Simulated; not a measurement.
# Hf3TiO8: results and run times by method

The system is a crystal of composition Hf3TiO8. A run at the HSE06 level (12 atoms, 4×4×2 k mesh) finished in 74 s, on one NVIDIA H100 GPU and 2 threads of an AMD EPYC 7R13 (Zen 3).

Cell: 12 atoms, space group Cm, edges of 5.863, 5.863 and 7.866 Å, angles of 109.5°, 109.5° and 39.4°, 13.36 Å³ per atom. Single points with forces, stress and bands on a path, computed with an electronic-structure code. Settings: no spin polarisation. Hardware for each run: one NVIDIA H100 GPU and 2 threads of an AMD EPYC 7R13 (Zen 3).
- PBE (plane waves to 420 eV with PAW; 8×8×4 mesh): 51 s; gap 2.97 eV, pressure 4.5 GPa, largest force 0.107 eV/Å
- r²SCAN (plane waves to 500 eV with PAW; 8×8×4 mesh; also fields on a grid): 53 s; gap 3.35 eV, pressure 0.0 GPa, largest force 0.005 eV/Å
- HSE06 (plane waves to 420 eV with PAW; 4×4×2 mesh): 74 s; gap 4.54 eV, pressure −0.4 GPa, largest force 0.232 eV/Å
- PBE0 (plane waves to 420 eV with PAW; 4×4×2 mesh; also fields on a grid): 1.8 min; gap 5.31 eV, pressure −0.3 GPa, largest force 0.238 eV/Å

No ratio to PBE is drawn for r²SCAN, HSE06 or PBE0, since the runs differ in settings.

Starting cell: 12 atoms, space group Cm, edges of 5.918, 5.918 and 7.915 Å, angles of 109.5°, 109.5° and 39.3°, 13.68 Å³ per atom. Relaxation of cell and atoms, run with an electronic-structure code. Further output: fields on a grid. Settings: plane waves to 500 eV with PAW; a 6×6×4 k mesh; no spin polarisation. r²SCAN took 2.2 min on one NVIDIA H100 GPU and 2 threads of an AMD EPYC 7R13 (Zen 3). Result: relaxed volume 13.36 Å³/atom, gap 3.35 eV.

Each time is the wall time of a single run on a host shared with other jobs, which makes it rough. Other jobs may have used the GPU too. The program was a development build of December 2026, and later builds may differ in speed. Gaps are read on the k mesh, which can miss the band edges. Results belong to these settings; their convergence is not shown here.
